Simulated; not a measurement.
# C6H5NO2: results and run times by method

C6H5NO2 (SMILES O=CN=C1C=CC(=O)C1) has 14 atoms, and is taken here as neutral and with spin multiplicity 1. A run at the CCSD(T)/def2-SVP level (151 basis functions) took 2.9 min, on 2 threads of an Intel Xeon at 2.5 GHz (Skylake/Cascade Lake). Every run below took under five minutes.

Neighbour distances: C–O 1.21 Å, C–N 1.28 to 1.39 Å, C–C 1.35 to 1.53 Å, C–H 1.09 to 1.12 Å. Single points, run with an electronic-structure code. Hardware for each run: 2 threads of an Intel Xeon at 2.5 GHz (Skylake/Cascade Lake).
- MP2 (def2-TZVPP, 349 functions; 9 frozen orbitals): 64 s; energy −436.00836 hartree, correlation energy −1.57598 hartree
- CCSD(T) (def2-SVP, 151 functions; 9 frozen orbitals): 2.9 min; energy −435.30792 hartree, correlation energy −1.37887 hartree

No cost ratio is given, since the runs differ in settings.

Another geometry was used too. Neighbour distances: C–O 1.20 Å, C–N 1.28 to 1.39 Å, C–C 1.34 to 1.52 Å, C–H 1.08 to 1.10 Å. Single point, computed with an electronic-structure code. Settings: def2-SVP (151 functions); no search from other starts. r²SCAN-D4 took 7.2 s on 2 threads of an Intel Xeon at 2.5 GHz (Skylake/Cascade Lake). Result: energy −436.24817 hartree, HOMO–LUMO gap 2.26 eV.

The CCSD(T)/def2-SVP run was launched with `dft run input.yaml --threads 2 --pin off --max-ram 5220MiB --events-out events.jsonl --progress --plain --runs-dir runs`.

Each time is the wall time of a single run on a host shared with other jobs, which makes it rough. The times of the program are those of a development build of December 2026. Unless noted, its times include a search for a lower state from other starts. The results hold for the settings shown, and need not be converged.
